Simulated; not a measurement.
# Timings for CsLi3Br4: PBE and r²SCAN

The system is a crystal of composition CsLi3Br4. A run at the r²SCAN level (16 atoms, 6×3×3 k mesh) finished in 3.2 min, on 1 thread of an Arm Neoverse V1.

Cell: 16 atoms, space group Pmc2_1, edges of 5.063, 11.013 and 8.825 Å, angles of 90°, 30.76 Å³ per atom. Single points with forces, stress, populations, fields on a grid and field gradients, run with an electronic-structure code. Settings: a 6×3×3 k mesh; no spin polarisation. Hardware for each run: 1 thread of an Arm Neoverse V1.
- PBE (plane waves to 420 eV with PAW): 95 s; gap 4.00 eV, pressure −0.1 GPa, largest force 0.060 eV/Å
- r²SCAN (plane waves to 500 eV with PAW): 3.2 min; gap 4.57 eV, pressure −0.5 GPa, largest force 0.070 eV/Å

No ratio is drawn from the two times, since the runs differ in settings.

The r²SCAN run was launched with `dft run input.yaml --threads 1 --pin off --max-ram 2560MiB --backend cpu --events-out ev --progress --plain --runs-dir out`.

Each time is the wall time of a single run on a host shared with other jobs, which makes it rough. The program was a development build of December 2026, and later builds may differ in speed. Gaps are read on the k mesh, which can miss the band edges. The results hold for the settings shown, and need not be converged.
